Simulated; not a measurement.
# How long does CCSD(T) take for C4H4N2O2?

C4H4N2O2 (SMILES O=COc1c[nH]cn1) has 12 atoms, and is taken here as neutral and with spin multiplicity 1. A run at the CCSD(T)/def2-SVP level (132 basis functions) took 27 s, on 4 threads of an Arm Neoverse V1. Every run below took under a minute.

Neighbour distances include: C–O 1.20 to 1.37 Å, C–N 1.32 to 1.38 Å, C–C 1.38 Å, N–H 1.01 Å. Single points, run with an electronic-structure code. Hardware for each run: 4 threads of an Arm Neoverse V1.
- MP2 (def2-TZVPP, 304 functions; 8 frozen orbitals): 7.5 s; energy −414.05986 hartree, correlation energy −1.48457 hartree
- CCSD(T) (def2-SVP, 132 functions; 8 frozen orbitals): 27 s; energy −413.37114 hartree, correlation energy −1.27458 hartree

No cost ratio is given, since the runs differ in settings.

Another geometry was used too. Neighbour distances include: C–O 1.20 to 1.37 Å, C–N 1.30 to 1.37 Å, C–C 1.37 Å, N–H 1.01 Å. Single point, run with an electronic-structure code. Settings: def2-SVP (132 functions); no search from other starts. r²SCAN-D4 took 1.5 s on 4 threads of an Arm Neoverse V1. Result: energy −414.25354 hartree.

The CCSD(T)/def2-SVP run was launched with `dft run input.yaml --threads 4 --pin off --max-ram 7830MiB --events-out events.jsonl --progress --plain --runs-dir runs`.

Each time is the wall time of a single run on a shared host, where other jobs can slow it. The program was a development build of December 2026, and later builds may differ in speed. Unless noted, its times include a search for a lower state from other starts. The results hold for the settings shown, and need not be converged.
